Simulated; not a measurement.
# How long does HSE06 take for Zn2SnO4?

The system is a crystal of composition Zn2SnO4. A run at the HSE06 level (14 atoms, 4×4×4 k mesh) needed 83 s, on one NVIDIA H100 GPU and 2 threads of an AMD EPYC 7R13 (Zen 3).

Cell: 14 atoms, space group Fd-3m, edges of 6.109 Å, angles of 60°, 11.51 Å³ per atom. Single points with forces, stress and bands on a path, run with an electronic-structure code. Settings: no spin polarisation. Each one ran with one NVIDIA H100 GPU and 2 threads of an AMD EPYC 7R13 (Zen 3).

| Method | Basis | k mesh | Gap (eV) | Pressure (GPa) | Largest force (eV/Å) | Wall time | Notes |
| --- | --- | --- | --- | --- | --- | --- | --- |
| PBE | PAW, 420 eV | 6×6×6 | 0.59 | 6.8 | 0.171 | 6.6 s | also fields on a grid |
| r²SCAN | PAW, 500 eV | 6×6×6 | 1.11 | 0.0 | 0.001 | 7.4 s |  |
| HSE06 | PAW, 420 eV | 4×4×4 | 2.31 | 0.1 | 0.323 | 83 s | also fields on a grid |
| PBE0 | PAW, 420 eV | 4×4×4 | 3.01 | −0.1 | 0.323 | 77 s |  |

No ratio to PBE is drawn for r²SCAN, HSE06 or PBE0, since the runs differ in settings.

Starting cell: 14 atoms, space group Fd-3m, edges of 6.192 Å, angles of 60°, 11.99 Å³ per atom. Relaxations of cell and atoms, run with an electronic-structure code. Settings: a 4×4×4 k mesh; no spin polarisation. Each run used one NVIDIA H100 GPU and 2 threads of an AMD EPYC 7R13 (Zen 3).

| Method | Basis | Relaxed volume (Å³/atom) | Gap (eV) | Wall time | Notes |
| --- | --- | --- | --- | --- | --- |
| PBEsol | PAW, 420 eV | 11.50 | 0.44 | 5.4 s | also fields on a grid |
| r²SCAN | PAW, 500 eV | 11.51 | 1.11 | 10 s |  |

No ratio is drawn from the two times, since the runs differ in settings.

Each time is the wall time of a single run on a shared host, where other jobs can slow it. Other jobs may have used the GPU too. The program was a development build of December 2026, and later builds may differ in speed. Gaps are read on the k mesh, which can miss the band edges. Results belong to these settings; their convergence is not shown here.
